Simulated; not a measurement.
# The cost of calculations on COSeSi

COSeSi has 4 atoms, and is taken here as neutral and with spin multiplicity 1. A run at the CCSD(T)/def2-TZVPP level (152 basis functions) finished in 54 s, on 2 threads of an Arm Neoverse N1. Every run below took under a minute.

Neighbour distances: Si–Se 2.06 Å, C–O 1.12 Å. No bond of normal length joins CO and SiSe, which come within 3.66 Å. Single points, computed with an electronic-structure code. Settings: def2-TZVPP (152 functions). Each run used 2 threads of an Arm Neoverse N1.

| Method | Energy (hartree) | Correlation energy (hartree) | HOMO–LUMO gap (eV) | Wall time | Notes |
| --- | --- | --- | --- | --- | --- |
| PBE-D4 | −2803.79910 | – | – | 2.1 s |  |
| r²SCAN-D4 | −2804.32436 | – | – | 5.0 s |  |
| B3LYP-D4 | −2804.48786 | – | – | 3.6 s |  |
| PBE0-D4 | −2803.89197 | – | 5.34 | 3.8 s |  |
| ωB97M-V | −2804.25669 | – | – | 11 s |  |
| CCSD(T) | −2802.34492 | −0.76063 | – | 54 s | 16 frozen orbitals |

With matching settings and hardware, r²SCAN-D4 took about 2.3 times as long as PBE-D4, ωB97M-V about 5.1 times and CCSD(T) about 25 times.

The CCSD(T) run was launched with `dft run in.yaml --threads 2 --pin off --events-out ev --progress --plain --max-ram 4352MiB`.

Times are wall-clock times, each measured once on a host shared with other jobs, which makes it rough. The program was a development build of December 2026, and later builds may differ in speed. Unless noted, its times include a search for a lower state from other starts. The results hold for the settings shown, and need not be converged.
